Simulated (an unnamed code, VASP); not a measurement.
# LaH: results and run times by method

The system is a crystal of composition LaH. A relaxation of cell and atoms at the r²SCAN level (2 atoms, 11×11×11 k mesh) took 7.2 min in VASP, with 1 MPI rank on an AMD EPYC (Zen 5).

Starting cell: 2 atoms, space group Fm-3m, edges of 3.844 Å, angles of 60°, 20.08 Å³ per atom. Relaxation of cell and atoms, computed with VASP 6.6.1. Settings: plane waves to 550 eV with PAW (H, La); an 11×11×11 k mesh; no spin polarisation. r²SCAN took 7.2 min with 1 MPI rank on an AMD EPYC (Zen 5). Result: relaxed volume 18.19 Å³/atom, no gap.

The time of r²SCAN includes a first relaxation with PBE, which took 46 s.

Another cell: 2 atoms, space group Fm-3m, edges of 3.723 Å, angles of 60°, 18.24 Å³ per atom. Single point with forces, stress, bands on a path, DOS, Bader charges, populations and fields on a grid, computed with the unnamed code. Settings: plane waves to 420 eV with PAW; a 14×14×14 k mesh; no spin polarisation; PBE. Result: no gap, pressure 0.0 GPa.

Each step of the r²SCAN run was launched with `mpirun -np 1 vasp_std > vasp.out`.

Times are wall-clock times, each measured once on a shared host, where other jobs can slow it. Results belong to these settings; their convergence is not shown here.
